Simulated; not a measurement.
# In2Te3: results and run times by method

In2Te3 has 5 atoms, and is taken here as neutral and with spin multiplicity 1. A run at the CCSD(T)/def2-SVP level (130 basis functions) needed 20 s, on 4 threads of an Arm Neoverse V2, building on an earlier run. Every run below took under a minute.

Neighbour distances: Te–Te 2.79 Å, In–Te 3.15 to 3.30 Å. Single points, computed with an electronic-structure code. Settings: no search from other starts; core potential; started from an earlier run. Hardware for each run: 4 threads of an Arm Neoverse V2.

| Method | Basis | Energy (hartree) | Correlation energy (hartree) | HOMO–LUMO gap (eV) | Dipole (D) | Wall time | Notes |
| --- | --- | --- | --- | --- | --- | --- | --- |
| PBE-D4 | def2-TZVP (250 functions) | −1184.57512 | – | 1.40 | – | 4.9 s |  |
| r²SCAN-D4 | def2-TZVP (250 functions) | −1185.01896 | – | 1.65 | 0.96 | 13 s | also forces |
| LC-ωPBE | def2-TZVP (250 functions) | −1184.66524 | – | 6.93 | – | 8.0 s |  |
| PBE0-D4 | def2-TZVP (250 functions) | −1184.61057 | – | 2.89 | – | 12 s |  |
| PBE-QIDH | def2-TZVP (250 functions) | −1183.69092 | – | – | – | 19 s | 20 frozen orbitals |
| MP2 | def2-TZVP (250 functions) | −1181.56777 | −1.94633 | – | – | 14 s | 20 frozen orbitals |
| RPA@PBE | def2-TZVP (250 functions) | −1182.01033 | −2.46658 | – | – | 20 s | 20 frozen orbitals |
| CCSD(T) | def2-SVP (130 functions) | −1180.13558 | −0.55416 | – | – | 20 s | 20 frozen orbitals |

No ratio to PBE-D4/def2-TZVP is drawn for the higher levels, because of different settings or a start from an earlier run.

The CCSD(T)/def2-SVP run was launched with `dft run in.yaml --threads 4 --pin off --events-out ev --progress --plain --max-ram 4787MiB`.

Each time is the wall time of a single run on a shared host, where other jobs can slow it. The times of the program are those of a development build of December 2026. Results belong to these settings; their convergence is not shown here.
